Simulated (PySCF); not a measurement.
# C3H7FOSi: results and run times by method

C3H7FOSi (SMILES FC1CC1O[SiH3]) has 13 atoms, and is taken here as neutral and with spin multiplicity 1. An NMR calculation at the B3LYP/pcSseg-1 level (144 basis functions) finished in 23 s in PySCF, on 1 thread of an Arm Neoverse N1. Every run below took under a minute.

Neighbour distances include: Si–O 1.68 Å, C–F 1.36 Å, C–O 1.38 Å, C–C 1.49 to 1.50 Å. NMR calculations, computed with PySCF 2.14.0 (with in-house routines). Settings: pcSseg-1 (144 functions); density fitting. Hardware for each run: 1 thread of an Arm Neoverse N1.

| Method | Mean C shielding (ppm) | Mean H shielding (ppm) | HOMO–LUMO gap (eV) | Wall time |
| --- | --- | --- | --- | --- |
| KT2 | 135.7 | 27.71 | 5.91 | 32 s |
| PBE | 131.2 | 27.71 | 5.99 | 30 s |
| B3LYP | 132.1 | 28.05 | 7.94 | 23 s |
| PBE0 | 138.2 | 27.89 | 8.36 | 22 s |
| ωB97X-D | 138.1 | 28.05 | 12.12 | 29 s |

At the same numerical settings on the same kind of machine, PBE0 took about 0.71 times as long as PBE. A ratio under one can come from fewer iterations or a quieter host.

Each time is the wall time of a single run on a shared host, where other jobs can slow it. The results hold for the settings shown, and need not be converged.
